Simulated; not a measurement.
# Au4F3 at 8 levels of theory: results, times and hardware

Au4F3 has 7 atoms, and is taken here as neutral and with spin multiplicity 2. A run at the RPA@PBE/def2-TZVP level (253 basis functions) finished in 15 s, on 4 threads of an Intel Xeon 6975P-C (Granite Rapids), building on an earlier run. Every run below took under a minute.

Neighbour distances: Au–Au 2.64 to 3.18 Å, Au–F 1.93 to 2.35 Å. Single points, run with an electronic-structure code. Settings: def2-TZVP (253 functions); unrestricted; no search from other starts; core potential; started from an earlier run. Each run used 4 threads of an Intel Xeon 6975P-C (Granite Rapids).

| Method | Energy (hartree) | Correlation energy (hartree) | Dipole (D) | Wall time | Notes |
| --- | --- | --- | --- | --- | --- |
| PBE-D4 | −842.56836 | – | 2.96 | 4.3 s | also forces |
| r²SCAN-D4 | −842.78753 | – | – | 8.0 s |  |
| HF | −837.62308 | – | – | 7.5 s |  |
| PBE0-D4 | −842.34924 | – | – | 10 s |  |
| r²SCAN0-D4 | −842.47606 | – | – | 16 s |  |
| B2PLYP | −841.70830 | – | – | 14 s | 3 frozen orbitals |
| MP2 | −840.10381 | −2.48074 | – | 11 s | 3 frozen orbitals |
| RPA@PBE | −840.79327 | −3.35511 | – | 15 s | 3 frozen orbitals |

No ratio to PBE-D4 is drawn for the higher levels, since the runs differ in settings.

The RPA@PBE run was launched with `dft run in.yaml --threads 4 --pin off --events-out ev --progress --plain --max-ram 4787MiB`.

Each time is the wall time of a single run on a shared host, where other jobs can slow it. The program was a development build of December 2026, and later builds may differ in speed. Results belong to these settings; their convergence is not shown here.
